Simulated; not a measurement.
# What PBEsol and r²SCAN cost for SiAsP3

The system is a crystal of composition SiAsP3. A relaxation of cell and atoms at the r²SCAN+rVV10 level (10 atoms, 6×6×6 k mesh) needed 82 s, on 4 threads of an Intel Xeon Platinum 8175M (Skylake). Every run below took under five minutes.

Starting cell: 10 atoms, space group R-3, edges of 6.510 Å, angles of 55.7°, 17.54 Å³ per atom. Relaxation of cell and atoms, run with an electronic-structure code. Settings: plane waves to 500 eV with PAW; a 6×6×6 k mesh; no spin polarisation. r²SCAN+rVV10 took 82 s on 4 threads of an Intel Xeon Platinum 8175M (Skylake). Result: relaxed volume 17.64 Å³/atom, no gap.

Starting cell: 10 atoms, space group R-3, edges of 7.581 Å, angles of 53°, 25.78 Å³ per atom. Relaxation of cell and atoms, computed with an electronic-structure code. Settings: plane waves to 420 eV with PAW; a 4×4×4 k mesh; no spin polarisation. PBEsol took 34 s on 4 threads of an Intel Xeon Platinum 8175M (Skylake). Result: relaxed volume 17.54 Å³/atom, no gap.

The r²SCAN+rVV10 run was launched with `dft run input.yaml --threads 4 --pin off --max-ram 4608MiB --backend cpu --events-out ev --progress --plain --runs-dir out`.

Each time is the wall time of a single run on a host shared with other jobs, which makes it rough. The program was a development build of December 2026, and later builds may differ in speed. Results belong to these settings; their convergence is not shown here.
